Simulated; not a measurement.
# Ta2O5: results and run times by method

The system is a periodic cell of composition Ta2O5. A run at the HSE06 level (84 atoms, 1×1×1 k mesh) finished in 3.6 min, on 8 threads of an Arm Neoverse V2. Every run below took under five minutes.

Cell: 84 atoms, space group Pbam, edges of 13.272, 13.272 and 10.709 Å, angles of 90°, 90° and 50.9°, 17.42 Å³ per atom. Single points with forces, computed with an electronic-structure code. Settings: a 1×1×1 k mesh; no spin polarisation.

| Method | Basis | Gap (eV) | Pressure (GPa) | Largest force (eV/Å) | Wall time | Hardware | Notes |
| --- | --- | --- | --- | --- | --- | --- | --- |
| PBEsol | PAW (an earlier set), 420 eV | 3.22 | – | 0.053 | 7.3 s | 8 threads, Arm Neoverse V2 |  |
| r²SCAN | PAW (an earlier set), 500 eV | 3.70 | 0.2 | 0.169 | 13 s | 8 threads, Arm Neoverse V2 | also stress |
| HSE06 | PAW (an earlier set), 420 eV | 4.74 | −0.6 | 0.292 | 3.6 min | 8 threads, Arm Neoverse V2 | also stress |
| HSE06 | PAW (an earlier set), 420 eV | 4.74 | −0.6 | 0.292 | 63 s | 1 × NVIDIA H100 + 4 threads, AMD EPYC 7R13 (Zen 3) | also stress |

No ratio to PBEsol is drawn for r²SCAN, HSE06 (CPU) or HSE06 (GPU), since the runs differ in hardware or settings. From PBEsol to HSE06 (CPU) the gap goes from 3.22 to 4.74 eV.

The HSE06 (CPU) run was launched with `dft run input.yaml --threads 8 --pin off --max-ram 19783MiB --backend cpu --events-out ev --progress --plain --runs-dir out`.

Times are wall-clock times, each measured once on a host shared with other jobs, which makes it rough. Other jobs may have used the GPU too. The program was a development build of December 2026, and later builds may differ in speed. Gaps are read on the k mesh, which can miss the band edges. Results belong to these settings; their convergence is not shown here.
